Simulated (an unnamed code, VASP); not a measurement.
How long does HSE06 take for Ga7Si9C9N7?

The system is an interface cell of composition Ga7Si9C9N7. A run at the HSE06 level (32 atoms, 4×3×1 k mesh) needed 22 s in the unnamed code, on one NVIDIA H100 GPU and 4 threads of an AMD EPYC 7R13 (Zen 3).

Cell: 32 atoms, edges of 3.081, 4.357 and 25.170 Å, angles of 90°. Single point with forces, populations and analysis of states, computed with the unnamed code. Settings: plane waves to 420 eV with PAW; a 4×3×1 k mesh; no spin polarisation. HSE06 took 22 s on one NVIDIA H100 GPU and 4 threads of an AMD EPYC 7R13 (Zen 3). Result: gap 2.48 eV, largest force 0.134 eV/Å.

The cell is the same as above. Single point with forces and stress, computed with VASP 6.6.1. Settings: plane waves to 520 eV with PAW (C, Ga_d, N, Si); a 6×4×1 k mesh; no spin polarisation; PBEsol. Result: gap 1.47 eV, largest force 0.038 eV/Å.

The HSE06 run was launched with:
    dft run in.yaml --threads 4 --pin off --max-ram 42750MiB --runs-dir r --events-out ev --progress --plain --backend cuda --devices 0, --max-vram 37GiB

Each time is the wall time of a single run on a shared host, where other jobs can slow it. Other jobs may have used the GPU too. The unnamed code was a development build of December 2026, and later builds may differ in speed. Gaps lie between the cell's highest filled and lowest empty level on the k mesh. Results belong to these settings; their convergence is not shown here.
